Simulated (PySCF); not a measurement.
# CH5NSSi: results and run times by method

CH5NSSi (SMILES N#C[SiH3].S) has 9 atoms, and is taken here as neutral and with spin multiplicity 1. An NMR calculation at the PBE0/pcSseg-2 level (228 basis functions) finished in 33 s in PySCF, on 1 thread of an Arm Neoverse V1. Every run below took under a minute.

Neighbour distances: Si–C 1.86 Å, C–N 1.16 Å, S–H 1.35 Å, Si–H 1.48 to 1.49 Å. No bond of normal length joins CH3NSi and H2S, which come within 2.89 Å. TDDFT calculation with polarisability, computed with PySCF 2.14.0 (with in-house routines). Settings: def2-SVPD (131 functions); density fitting. CAM-B3LYP (6 singlets and 2 triplets) took 16 s on 1 thread of an Arm Neoverse V1. Result: lowest singlet excitation 6.11 eV, HOMO–LUMO gap 9.59 eV.

The geometry is the same as above. NMR calculation with field gradients, computed with PySCF 2.14.0 (with in-house routines). Settings: pcSseg-2 (228 functions); density fitting. PBE0 took 33 s on 1 thread of an Arm Neoverse V1. Result: mean C shielding 54.1 ppm, mean H shielding 28.07 ppm, HOMO–LUMO gap 7.16 eV.

Times are wall-clock times, each measured once on a host shared with other jobs, which makes it rough. Results belong to these settings; their convergence is not shown here.
